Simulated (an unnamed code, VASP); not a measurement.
# What PBE and r²SCAN cost for CsAgCl3

The system is a crystal of composition CsAgCl3. A run at the r²SCAN level (10 atoms, 5×5×5 k mesh) finished in 20 min in VASP, with 1 MPI rank on an Intel Xeon.

Starting cell: 10 atoms, space group P6_3/mmc, edges of 7.350, 7.350 and 6.371 Å, angles of 90°, 90° and 120°, 29.81 Å³ per atom. Relaxation of cell and atoms, run with the unnamed code. Settings: plane waves to 420 eV with PAW; a 6×6×6 k mesh; no spin polarisation; PBE. Result: relaxed volume 29.84 Å³/atom, no gap.

Another cell: 10 atoms, space group P6_3/mmc, edges of 7.487, 7.487 and 6.407 Å, angles of 90°, 90° and 60°, 31.10 Å³ per atom. Single point with forces and stress, computed with VASP 6.6.1. Settings: plane waves to 550 eV with PAW (Ag, Cl, Cs_sv); a 5×5×5 k mesh; no spin polarisation. r²SCAN took 20 min with 1 MPI rank on an Intel Xeon. Result: no gap, pressure 0.9 GPa, largest force 0.727 eV/Å.

The forces show that the atoms are well away from equilibrium. The time of r²SCAN includes a first step with PBE, which took 5.8 min.

Each step of the r²SCAN run was launched with `mpirun -np 1 vasp_std > vasp.out`.

Each time is the wall time of a single run on a shared host, where other jobs can slow it. The unnamed code was a development build of December 2026. Results belong to these settings; their convergence is not shown here.
